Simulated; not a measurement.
# The cost of calculations on Pd3H3

Pd3H3 has 6 atoms, and is taken here with a charge of +1 and with spin multiplicity 5, which need not be its ground state. A run at the RPA@PBE/def2-TZVP level (138 basis functions) finished in 9.5 s, on 4 threads of an Arm Neoverse V2, building on an earlier run. Every run below took under a minute.

Neighbour distances: Pd–Pd 2.62 to 2.77 Å, Pd–H 1.75 to 1.77 Å. Single points, computed with an electronic-structure code. Settings: unrestricted; no search from other starts. Hardware for each run: 4 threads of an Arm Neoverse V2.

| Method | Basis | Energy (hartree) | Correlation energy (hartree) | Wall time | Notes |
| --- | --- | --- | --- | --- | --- |
| BLYP-D4 | def2-TZVP (138 functions) | −385.13556 | – | 10 s | core potential; started from an earlier run |
| PBE-D4 | def2-TZVP (138 functions) | −385.27206 | – | 9.5 s | core potential; started from an earlier run |
| B97M-V | def2-TZVP (138 functions) | −385.16936 | – | 48 s | core potential; started from an earlier run |
| r²SCAN-D4 | def2-TZVP (138 functions) | −385.34074 | – | 24 s | core potential; started from an earlier run |
| HF | STO-3G (84 functions) | −14669.64553 | – | 12 s |  |
| B3LYP-D4 | def2-TZVP (138 functions) | −385.33398 | – | 15 s | core potential; started from an earlier run |
| HSE06-D4 | def2-TZVP (138 functions) | −385.15324 | – | 13 s | core potential; started from an earlier run |
| PBE0-D4 | def2-TZVP (138 functions) | −385.15621 | – | 14 s | core potential; started from an earlier run |
| RPA@PBE | def2-TZVP (138 functions) | −384.47808 | −2.13049 | 9.5 s | no frozen orbitals; core potential; started from an earlier run |

No ratio to PBE-D4/def2-TZVP is drawn for the higher levels, because of a start from an earlier run. ⟨S²⟩ of the unrestricted determinant reaches 7.69, against 6.00 for a pure spin state.

The RPA@PBE/def2-TZVP run was launched with `dft run in.yaml --threads 4 --pin off --events-out ev --progress --plain --max-ram 3916MiB`.

Times are wall-clock times, each measured once on a host shared with other jobs, which makes it rough. The times of the program are those of a development build of December 2026. Results belong to these settings; their convergence is not shown here.
